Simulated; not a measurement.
# Zr7B: results and run times by method

The system is a crystal of composition Zr7B. A run at the r²SCAN level (8 atoms, 12×12×2 k mesh) needed 52 s, on 1 thread of an Intel Xeon at 2.7 GHz.

Cell: 8 atoms, space group P-3m1, edges of 3.306, 3.306 and 18.326 Å, angles of 90°, 90° and 120°, 21.68 Å³ per atom. Single points with forces and stress, run with an electronic-structure code. Settings: no spin polarisation. Each run used 1 thread of an Intel Xeon at 2.7 GHz.

| Method | Basis | k mesh | Gap (eV) | Pressure (GPa) | Largest force (eV/Å) | Wall time |
| --- | --- | --- | --- | --- | --- | --- |
| PBE | PAW, 420 eV | 6×6×2 | none | 0.1 | 0.033 | 8.5 s |
| r²SCAN | PAW, 500 eV | 12×12×2 | none | 0.5 | 0.054 | 52 s |

No ratio is drawn from the two times, since the runs differ in settings.

The r²SCAN run was launched with `dft run input.yaml --threads 1 --pin off --max-ram 2560MiB --backend cpu --events-out ev --progress --plain --runs-dir out`.

Times are wall-clock times, each measured once on a host shared with other jobs, which makes it rough. The program was a development build of December 2026, and later builds may differ in speed. Results belong to these settings; their convergence is not shown here.
